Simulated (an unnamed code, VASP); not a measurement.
# ReAuTl: PBE and HSE06

The system is a crystal of composition ReAuTl. A run at the HSE06 level (9 atoms, 2×2×3 k mesh) finished in 1.8 min in the unnamed code, on 2 threads of an Arm Neoverse V1.

Cell: 9 atoms, space group P-62m, edges of 7.424, 7.424 and 3.639 Å, angles of 90°, 90° and 60°, 19.30 Å³ per atom. Single point with forces, stress, DOS, Bader charges, populations and fields on a grid, computed with the unnamed code. Settings: plane waves to 420 eV with PAW; a 2×2×3 k mesh; no spin polarisation. HSE06 took 1.8 min on 2 threads of an Arm Neoverse V1. Result: no gap, pressure −2.4 GPa, largest force 4.061 eV/Å.

The forces show that the atoms are well away from equilibrium.

The cell is the same as above. Single point with forces and stress, run with VASP 6.6.1. Settings: plane waves to 520 eV with PAW (Au, Re, Tl_d); a 5×5×9 k mesh; no spin polarisation. Result: no gap, pressure 3.4 GPa, largest force 4.179 eV/Å.

The forces show that the atoms are well away from equilibrium. A busy host probably lengthened the run of PBE.

The HSE06 run was launched with `dft run input.yaml --threads 2 --pin off --max-ram 5120MiB --backend cpu --events-out ev --progress --plain --runs-dir out`.

Times are wall-clock times, each measured once on a shared host, where other jobs can slow it. The times of the unnamed code are those of a development build of December 2026. The 2×2×3 mesh is coarse, and a denser one would cost more. The results hold for the settings shown, and need not be converged.
